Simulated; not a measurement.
The cost of calculations on NaGaSe2

The system is a crystal of composition NaGaSe2. A run at the HSE06 level (4 atoms, 4×4×4 k mesh) finished in 33 s, on 4 threads of an Arm Neoverse V2.

Cell: 4 atoms, space group R3m, edges of 7.930 Å, angles of 29.9°, 27.45 Å³ per atom. Single points with forces, stress and fields on a grid, computed with an electronic-structure code. Settings: plane waves to 420 eV with PAW; no spin polarisation. Hardware for each run: 4 threads of an Arm Neoverse V2.

Method  k mesh  Gap (eV)  Pressure (GPa)  Largest force (eV/Å)  Wall time
PBE     6×6×6   none      1.6             0.325                 3.5 s
HSE06   4×4×4   0.24      0.3             0.056                 33 s

No cost ratio is given, since the runs differ in settings.

The HSE06 run was launched with:
    dft run input.yaml --threads 4 --pin off --max-ram 3686MiB --backend cpu --events-out ev --progress --plain --runs-dir out

Each time is the wall time of a single run on a host shared with other jobs, which makes it rough. The program was a development build of December 2026, and later builds may differ in speed. Gaps are read on the k mesh, which can miss the band edges. Results belong to these settings; their convergence is not shown here.
